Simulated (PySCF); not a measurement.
# Timings for PrNH3Cl3: BP86 and TPSSh

PrNH3Cl3 has 8 atoms, and is taken here with a charge of +1 and with spin multiplicity 1. A run at the TPSSh level (113 basis functions) needed 10 s in PySCF, on 2 threads of an Arm Neoverse V2, building on an earlier run.

Neighbour distances: Pr–Cl 2.43 Å, Pr–N 2.47 Å, N–H 1.03 Å. Single points with forces, run with PySCF 2.14.0. Settings: Pr lcecp-2-SVP with ECP47, Cl def2-SVP, N def2-SVP, H def2-SVP (113 functions); density fitting; one f electron in the core, outside the multiplicity; started from an earlier run. Each run used 2 threads of an Arm Neoverse V2.

| Method | Energy (hartree) | HOMO–LUMO gap (eV) | Wall time |
| --- | --- | --- | --- |
| BP86 | −1476.18622 | 4.40 | 8.0 s |
| TPSSh | −1476.02532 | 5.39 | 10 s |

No cost ratio is given, because of a start from an earlier run.

The TPSSh run was launched with `OMP_NUM_THREADS=2 python run.py`.

Times are wall-clock times, each measured once on a host shared with other jobs, which makes it rough. Results belong to these settings; their convergence is not shown here.
